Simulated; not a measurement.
# The cost of calculations on CuSi32

The system is a supercell of composition CuSi32 with a charge of −1 per cell. A run at the HSE06 level (33 atoms, 1×1×1 shifted k mesh) took 9.7 s, on 8 threads of an Intel Xeon 6975P-C (Granite Rapids), building on an earlier run. Every run below took under ten seconds.

Cell: 33 atoms, edges of 9.474 Å, angles of 109.5°, 19.84 Å³ per atom. Single points with forces, run with an electronic-structure code. Settings: a 1×1×1 shifted k mesh; no spin polarisation. Each one ran with 8 threads of an Intel Xeon 6975P-C (Granite Rapids).

| Method | Basis | Gap (eV) | Largest force (eV/Å) | Wall time | Notes |
| --- | --- | --- | --- | --- | --- |
| PBE | PAW (an earlier set), 550 eV | 0.65 | 0.026 | 2.7 s |  |
| r²SCAN | PAW (an earlier set), 500 eV | 0.70 | 0.134 | 3.4 s |  |
| HSE06 | PAW (an earlier set), 420 eV | – | 0.061 | 9.7 s | started from an earlier run; also populations and analysis of states |

No ratio to PBE is drawn for r²SCAN or HSE06, since the runs differ in settings. At one k point in this cell, the results of HSE06 may be off.

The HSE06 run was launched with `dft run input.yaml --threads 8 --pin off --max-ram 18841MiB --backend cpu --events-out ev --progress --plain --runs-dir out`.

Times are wall-clock times, each measured once on a shared host, where other jobs can slow it. The times of the program are those of a development build of December 2026. Gaps lie between the cell's highest filled and lowest empty level on the k mesh. The 1×1×1 mesh is coarse, and a denser one would cost more. Results belong to these settings; their convergence is not shown here.
